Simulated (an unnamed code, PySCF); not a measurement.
Timings for C4H7F3OS: KT3, PBE0 and more

C4H7F3OS (SMILES CS(=O)CCC(F)(F)F) has 16 atoms, and is taken here as neutral and with spin multiplicity 1. An NMR calculation at the PBE0/pcSseg-1 level (195 basis functions) finished in 29 s in PySCF, on 1 thread of an Arm Neoverse V2.

Neighbour distances include: S–O 1.46 Å, C–S 1.85 to 1.88 Å, C–F 1.34 Å, C–C 1.52 Å. NMR calculations, computed with PySCF 2.14.0 (with in-house routines). Settings: density fitting. Hardware for each run: 1 thread of an Arm Neoverse V2.

Method  Basis                     Mean C shielding (ppm)  Mean H shielding (ppm)  HOMO–LUMO gap (eV)  Wall time  Notes
KT3     6-31G (99 functions)      133.4                   30.85                   5.14                33 s
OLYP    pcSseg-1 (195 functions)  115.1                   29.32                   5.19                40 s       also field gradients
PBE0    pcSseg-1 (195 functions)  119.0                   29.23                   7.46                29 s       also field gradients

No ratio to KT3/6-31G is drawn for PBE0/pcSseg-1, since the runs differ in settings.

Another geometry was used too. Neighbour distances include: S–O 1.46 Å, C–S 1.85 to 1.88 Å, C–F 1.34 to 1.35 Å, C–C 1.51 to 1.52 Å. Single point, run with the unnamed code. Settings: def2-SVP (165 functions); no search from other starts; r²SCAN-D4 on 4 threads of an Arm Neoverse V2. Result: energy −928.74476 hartree.

The r²SCAN-D4/def2-SVP run was launched with:
    dft run input.yaml --threads 4 --pin off --max-ram 7830MiB --events-out events.jsonl --progress --plain --runs-dir runs

Times are wall-clock times, each measured once on a shared host, where other jobs can slow it. The unnamed code was a development build of December 2026. The results hold for the settings shown, and need not be converged.
